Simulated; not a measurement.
# The cost of calculations on C4H9NSeSi

C4H9NSeSi (SMILES N[SiH]1CCC=C[Se]1) has 16 atoms, and is taken here as neutral and with spin multiplicity 1. A run at the CCSD(T)/def2-SVP level (165 basis functions) took 69 s, on 4 threads of an Arm Neoverse V1. Every run below took under five minutes.

Neighbour distances include: Si–Se 2.32 Å, C–Se 1.92 Å, Si–N 1.73 Å, Si–C 1.89 Å. Single points, computed with an electronic-structure code. Each run used 4 threads of an Arm Neoverse V1.

| Method | Basis | Energy (hartree) | Correlation energy (hartree) | HOMO–LUMO gap (eV) | Dipole (D) | Wall time | Notes |
| --- | --- | --- | --- | --- | --- | --- | --- |
| PBE0 | def2-SVPD (237 functions) | −2902.50874 | – | 5.95 | 1.94 | 9.9 s | also forces |
| MP2 | def2-TZVPP (371 functions) | −2901.34401 | −1.27006 | – | – | 17 s | 19 frozen orbitals |
| CCSD(T) | def2-SVP (165 functions) | −2900.57709 | −1.14454 | – | – | 69 s | 19 frozen orbitals |

No ratio to PBE0/def2-SVPD is drawn for MP2/def2-TZVPP or CCSD(T)/def2-SVP, since the runs differ in settings.

Another geometry was used too. Neighbour distances include: Si–Se 2.29 Å, C–Se 1.90 Å, Si–N 1.72 Å, Si–C 1.90 Å. Single point, run with an electronic-structure code. Settings: def2-SVP (165 functions); no search from other starts. r²SCAN-D4 took 2.7 s on 4 threads of an Arm Neoverse V1. Result: energy −2902.98379 hartree.

The CCSD(T)/def2-SVP run was launched with `dft run input.yaml --threads 4 --pin off --max-ram 7830MiB --events-out events.jsonl --progress --plain --runs-dir runs`.

Times are wall-clock times, each measured once on a shared host, where other jobs can slow it. The times of the program are those of a development build of December 2026. Unless noted, its times include a search for a lower state from other starts. The results hold for the settings shown, and need not be converged.
